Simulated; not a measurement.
# What PBE and BHLYP cost for CH4AlNSi

CH4AlNSi (SMILES [SiH3][C]1=[N][AlH]1) has 8 atoms, and is taken here as neutral and with spin multiplicity 1. A geometry optimisation at the BHLYP-D4/def2-SVP level (84 basis functions) took 46 s, on 1 thread of an Arm Neoverse V2. Every run below took under a minute.

Neighbour distances at the start include: Si–C 1.89 Å, Al–N 2.38 Å, Al–C 2.15 Å, C–N 1.21 Å. Geometry optimisations, run with an electronic-structure code. Settings: def2-SVP (84 functions). Each one ran with 1 thread of an Arm Neoverse V2.

| Method | Energy (hartree) | Dipole (D) | Wall time |
| --- | --- | --- | --- |
| PBE-D4 | −626.47225 | 2.49 | 17 s |
| BHLYP-D4 | −626.82155 | 3.29 | 46 s |

No ratio is drawn from the two times, because of possibly different numbers of steps.

The BHLYP-D4 run was launched with `dft run input.yaml --threads 1 --pin off --max-ram 2560MiB --backend cpu --events-out ev --progress --plain --runs-dir out`.

Each time is the wall time of a single run on a host shared with other jobs, which makes it rough. The program was a development build of December 2026, and later builds may differ in speed. Unless noted, its times include a search for a lower state from other starts. Results belong to these settings; their convergence is not shown here.
